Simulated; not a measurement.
# C5H9FO2 at 2 levels of theory: results, times and hardware

C5H9FO2 (SMILES CCC(OC)C(=O)F) has 17 atoms, and is taken here as neutral and with spin multiplicity 1. A run at the r²SCAN-D4/def2-SVP level (157 basis functions) took 1.1 s, on 4 threads of an Intel Xeon 6975P-C (Granite Rapids).

Neighbour distances: C–F 1.37 Å, C–O 1.18 to 1.41 Å, C–C 1.51 to 1.54 Å, C–H 1.09 to 1.11 Å. Single points, run with an electronic-structure code. Each one ran with 4 threads of an Intel Xeon 6975P-C (Granite Rapids).

| Method | Basis | Energy (hartree) | Wall time | Notes |
| --- | --- | --- | --- | --- |
| r²SCAN-D4 | def2-SVP (157 functions) | −445.66922 | 1.1 s | no search from other starts |
| HF | STO-3G (49 functions) | −437.98442 | 0.16 s |  |

No cost ratio is given, since the runs differ in settings.

The r²SCAN-D4/def2-SVP run was launched with `dft run input.yaml --threads 4 --pin off --max-ram 7830MiB --events-out events.jsonl --progress --plain --runs-dir runs`.

Each time is the wall time of a single run on a host shared with other jobs, which makes it rough. The program was a development build of December 2026, and later builds may differ in speed. Unless noted, its times include a search for a lower state from other starts. The results hold for the settings shown, and need not be converged.
